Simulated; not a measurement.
# The cost of calculations on InGeSiH3

InGeSiH3 (SMILES [SiH3][Ge][In]) has 6 atoms, and is taken here as neutral and with spin multiplicity 3, which need not be its ground state. A run at the CCSD(T)/def2-TZVP level (153 basis functions) finished in 2.2 min, on 2 threads of an Intel Xeon Platinum 8259CL (Cascade Lake). Every run below took under five minutes.

Neighbour distances: In–Ge 2.68 Å, Ge–Si 2.48 Å, Si–H 1.50 to 1.51 Å. Single points, run with an electronic-structure code. Settings: unrestricted; core potential. Hardware for each run: 2 threads of an Intel Xeon Platinum 8259CL (Cascade Lake).
- PBE0 (def2-TZVPD, 180 functions; also forces): 11 s; energy −2558.04756 hartree, dipole 2.56 D
- CCSD(T) (def2-TZVP, 153 functions; 18 frozen orbitals): 2.2 min; energy −2555.91575 hartree, correlation energy −0.65061 hartree

No ratio is drawn from the two times, since the runs differ in settings.

The CCSD(T)/def2-TZVP run was launched with `dft run input.yaml --threads 2 --pin off --max-ram 4350MiB --events-out events.jsonl --progress --plain --runs-dir runs`.

Times are wall-clock times, each measured once on a host shared with other jobs, which makes it rough. The times of the program are those of a development build of December 2026. Unless noted, its times include a search for a lower state from other starts. Results belong to these settings; their convergence is not shown here.
